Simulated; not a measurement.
# What BHLYP and r²SCAN0 cost for Si2NH5Cl2

Si2NH5Cl2 (SMILES N[Si]([SiH3])(Cl)Cl) has 10 atoms, and is taken here as neutral and with spin multiplicity 3, which need not be its ground state. A run at the r²SCAN0/def2-TZVPP level (269 basis functions) needed 35 s, on 4 threads of an Arm Neoverse V1. Every run below took under five minutes.

Neighbour distances include: Si–Cl 2.05 to 2.07 Å, Si–Si 2.33 Å, Si–N 1.70 Å, Si–H 1.48 to 1.49 Å. Single point with forces, computed with an electronic-structure code. Settings: ANO-RCC-VTZP (236 functions); restricted open-shell. BHLYP took 2.4 min on 4 threads of an Arm Neoverse V1. Result: energy −1561.20616 hartree, dipole 2.02 D.

Another geometry was used too. Neighbour distances include: Si–Cl 2.25 to 2.50 Å, Si–Si 2.02 Å, Si–N 1.46 Å, Si–H 1.64 Å. No bond of normal length joins Si2NH3Cl2, H and H, which come within 1.44 Å. The geometry need not be a minimum. Single point, computed with an electronic-structure code. Settings: def2-TZVPP (269 functions); unrestricted. r²SCAN0 took 35 s on 4 threads of an Arm Neoverse V1. Result: energy −1556.79017 hartree.

The r²SCAN0/def2-TZVPP run was launched with `dft run in.yaml --threads 4 --pin off --events-out ev --progress --plain --max-ram 10444MiB`.

Times are wall-clock times, each measured once on a host shared with other jobs, which makes it rough. The times of the program are those of a development build of December 2026. Unless noted, its times include a search for a lower state from other starts. The results hold for the settings shown, and need not be converged.
